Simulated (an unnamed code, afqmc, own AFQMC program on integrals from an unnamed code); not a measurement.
# Li2 at 15 levels of theory: results, times and hardware

Li2 has 2 atoms, and is taken here with a charge of −1 and with spin multiplicity 4, which need not be its ground state. A run at the full CI/aug-cc-pVTZ level (92 basis functions) needed 17 s in the unnamed code, on 1 thread of an Arm Neoverse V1.

No bond of normal length joins Li and Li, which come within 3.25 Å. The geometry need not be a minimum. Single points, computed with the unnamed code. Each one ran with 1 thread of an Arm Neoverse V1.

| Method | Basis | Energy (hartree) | Correlation energy (hartree) | Wall time | Notes |
| --- | --- | --- | --- | --- | --- |
| LDA | aug-cc-pVTZ (92 functions) | −14.70422 | – | 9.5 s | unrestricted |
| PBE | aug-cc-pVTZ (92 functions) | −14.93753 | – | 25 s | unrestricted |
| r²SCAN | aug-cc-pVTZ (92 functions) | −14.97432 | – | 45 s | unrestricted |
| HF | aug-cc-pVTZ (92 functions) | −14.87057 | – | 1.4 s | unrestricted |
| B3LYP | aug-cc-pVTZ (92 functions) | −14.99468 | – | 18 s | unrestricted |
| PBE0 | aug-cc-pVTZ (92 functions) | −14.94720 | – | 19 s | unrestricted |
| ωB97M-V | aug-cc-pVTZ (92 functions) | −14.94552 | – | 1.8 min | unrestricted |
| PBE-QIDH | aug-cc-pVTZ (92 functions) | −14.93167 | – | 30 s | 2 frozen orbitals; unrestricted |
| MP2 | cc-pVDZ (28 functions) | −14.86902 | −0.00313 | 0.30 s | no frozen orbitals; unrestricted; also forces |
| RPA@PBE | aug-cc-pVTZ (92 functions) | −14.92552 | −0.06824 | 32 s | 2 frozen orbitals; unrestricted |
| MRCISD+Q(3,7) | def2-TZVP (28 functions) | −14.85423 | – | 0.75 s | frozen core; restricted open-shell; scalar-relativistic |
| CCSD(T) | aug-cc-pVTZ (92 functions) | −14.87786 | −0.00728 | 40 s | 2 frozen orbitals; unrestricted |
| CCSDT | aug-cc-pVTZ (92 functions) | −14.87794 | −0.00736 | 1.8 min | 2 frozen orbitals; unrestricted |
| full CI | aug-cc-pVTZ (92 functions) | −14.87792 | – | 17 s | 2 frozen orbitals; restricted open-shell |

No ratio to PBE/aug-cc-pVTZ is drawn for the higher levels, because of different settings or searches for a lower state. The highest filled level lies above zero in at least one run, where the extra charge is then held only by the finite basis.

The geometry is the same as above. Single point, run with afqmc (an in-house AFQMC program). Settings: aug-cc-pVDZ (46 functions); unrestricted; 3 correlated electrons; integrals made beforehand. AFQMC/HF (phaseless, with the HF trial state; statistical error 0.15 millihartree) result: energy −14.87461 hartree.

The full CI/aug-cc-pVTZ run was launched with `dft run in.yaml --threads 1 --pin off --events-out ev --progress --plain --max-ram 2393MiB`.

Times are wall-clock times, each measured once on a shared host, where other jobs can slow it. The unnamed code was a development build of December 2026, and later builds may differ in speed. Unless noted, its times include a search for a lower state from other starts. The results hold for the settings shown, and need not be converged.
